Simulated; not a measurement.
What PBEsol and HSE06 cost for NaSi53O108

The system is a supercell of composition NaSi53O108. A run at the HSE06 level (162 atoms, 1×1×1 shifted k mesh) finished in 2.9 min, on one NVIDIA GB200 GPU and 8 threads of an Arm Neoverse V2.

Cell: 162 atoms, edges of 14.852, 14.852 and 10.886 Å, angles of 90°, 90° and 120°, 12.84 Å³ per atom. Single point with forces, populations and analysis of states, run with an electronic-structure code. Settings: plane waves to 420 eV with PAW; a 1×1×1 shifted k mesh; spin-polarised; symmetry off. HSE06 took 2.9 min on one NVIDIA GB200 GPU and 8 threads of an Arm Neoverse V2. Result: gap 1.74 eV, largest force 1.394 eV/Å, net moment 3.00 μB.

The forces show that the atoms are well away from equilibrium.

Starting cell: 162 atoms, edges of 14.852, 14.852 and 10.886 Å, angles of 90°, 90° and 120°, 12.84 Å³ per atom. Its atoms' positions may differ from those above. Relaxation of the atoms, computed with an electronic-structure code. Further output: populations. Settings: plane waves to 420 eV with PAW; a 1×1×1 shifted k mesh; spin-polarised; symmetry off. PBEsol took 54 s on one NVIDIA GB200 GPU and 8 threads of an Arm Neoverse V2. Result: gap 0.33 eV, net moment 3.00 μB.

The HSE06 run was launched with:
    dft run in.yaml --threads 8 --pin off --max-ram 118750MiB --runs-dir r --events-out ev --progress --plain --backend cuda --devices 0, --max-vram 170GiB

Times are wall-clock times, each measured once on a host shared with other jobs, which makes it rough. Other jobs may have used the GPU too. The program was a development build of December 2026, and later builds may differ in speed. With spin, its times can include a search for a lower state. Gaps lie between the cell's highest filled and lowest empty level on the k mesh. Results belong to these settings; their convergence is not shown here.
